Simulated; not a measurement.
# The cost of calculations on CH2In2O

CH2In2O has 6 atoms, and is taken here as neutral and with spin multiplicity 1. A run at the r²SCAN-D4/def2-SVP level (90 basis functions) needed 1.6 s, on 1 thread of an Intel Xeon 6975P-C (Granite Rapids). Every run below took under ten seconds.

Neighbour distances: In–O 2.45 to 2.51 Å, In–C 2.49 Å, C–O 1.26 Å, C–H 1.16 Å. No bond of normal length joins CHIn2O and H, which come within 2.38 Å. Single points, run with an electronic-structure code. Hardware for each run: 1 thread of an Intel Xeon 6975P-C (Granite Rapids).

| Method | Basis | Energy (hartree) | HOMO–LUMO gap (eV) | Wall time | Notes |
| --- | --- | --- | --- | --- | --- |
| r²SCAN-D4 | def2-SVP (90 functions) | −494.73151 | 1.88 | 1.6 s | no search from other starts; core potential |
| HF | STO-3G (66 functions) | −11477.95001 | – | 1.3 s |  |

No ratio is drawn from the two times, since the runs differ in settings.

The r²SCAN-D4/def2-SVP run was launched with `dft run input.yaml --threads 1 --pin off --max-ram 2610MiB --events-out events.jsonl --progress --plain --runs-dir runs`.

Times are wall-clock times, each measured once on a host shared with other jobs, which makes it rough. The program was a development build of December 2026, and later builds may differ in speed. Unless noted, its times include a search for a lower state from other starts. Results belong to these settings; their convergence is not shown here.
